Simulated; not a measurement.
# How long does r²SCAN take for Ga2NH5?

Ga2NH5 has 8 atoms, and is taken here as neutral and with spin multiplicity 1. A run at the r²SCAN-D4/def2-SVP level (103 basis functions) took 2.0 s, on 2 threads of an Arm Neoverse V1. Every run below took under ten seconds.

Neighbour distances: N–H 1.01 to 1.02 Å. No bond of normal length joins its 5 pieces, which come within 2.01 Å. Single points, run with an electronic-structure code. Each one ran with 2 threads of an Arm Neoverse V1.

| Method | Basis | Energy (hartree) | Wall time | Notes |
| --- | --- | --- | --- | --- |
| r²SCAN-D4 | def2-SVP (103 functions) | −3906.79447 | 2.0 s | no search from other starts |
| HF | STO-3G (46 functions) | −3858.03122 | 3.6 s |  |

No ratio is drawn from the two times, since the runs differ in settings.

The r²SCAN-D4/def2-SVP run was launched with `dft run input.yaml --threads 2 --pin off --max-ram 4350MiB --events-out events.jsonl --progress --plain --runs-dir runs`.

Times are wall-clock times, each measured once on a host shared with other jobs, which makes it rough. The program was a development build of December 2026, and later builds may differ in speed. Unless noted, its times include a search for a lower state from other starts. The results hold for the settings shown, and need not be converged.
